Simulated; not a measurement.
What r²SCAN and CCSD(T) cost for C2H3NOSe

C2H3NOSe (SMILES N=C=C[Se]O) has 8 atoms, and is taken here as neutral and with spin multiplicity 1. A run at the CCSD(T)/def2-SVP level (103 basis functions) finished in 4.8 s, on 2 threads of an AMD EPYC 9R45 (Zen 5).

Neighbour distances include: Se–O 1.82 Å, C–Se 1.89 Å, C–N 1.21 Å, C–C 1.32 Å. Single points, run with an electronic-structure code. Each one ran with 2 threads of an AMD EPYC 9R45 (Zen 5).

Method   Basis                       Energy (hartree)  Correlation energy (hartree)  HOMO–LUMO gap (eV)  Dipole (D)  Wall time  Notes
PBE0     def2-TZVPD (235 functions)  −2609.04503       –                             5.33                2.03        3.3 s      also forces
MP2      def2-TZVPP (214 functions)  −2607.66570       −1.02074                      –                   –           2.0 s      13 frozen orbitals
CCSD(T)  def2-SVP (103 functions)    −2606.97944       −0.88972                      –                   –           4.8 s      13 frozen orbitals

No ratio to PBE0/def2-TZVPD is drawn for MP2/def2-TZVPP or CCSD(T)/def2-SVP, since the runs differ in settings.

Another geometry was used too. Neighbour distances include: Se–O 1.82 Å, C–Se 1.91 Å, C–N 1.20 Å, C–C 1.30 Å. Single point, computed with an electronic-structure code. Settings: def2-SVP (103 functions); no search from other starts. r²SCAN-D4 took 0.54 s on 2 threads of an AMD EPYC 9R45 (Zen 5). Result: energy −2608.89886 hartree.

The CCSD(T)/def2-SVP run was launched with:
    dft run input.yaml --threads 2 --pin off --max-ram 4350MiB --events-out events.jsonl --progress --plain --runs-dir runs

Each time is the wall time of a single run on a shared host, where other jobs can slow it. The times of the program are those of a development build of December 2026. Unless noted, its times include a search for a lower state from other starts. The results hold for the settings shown, and need not be converged.
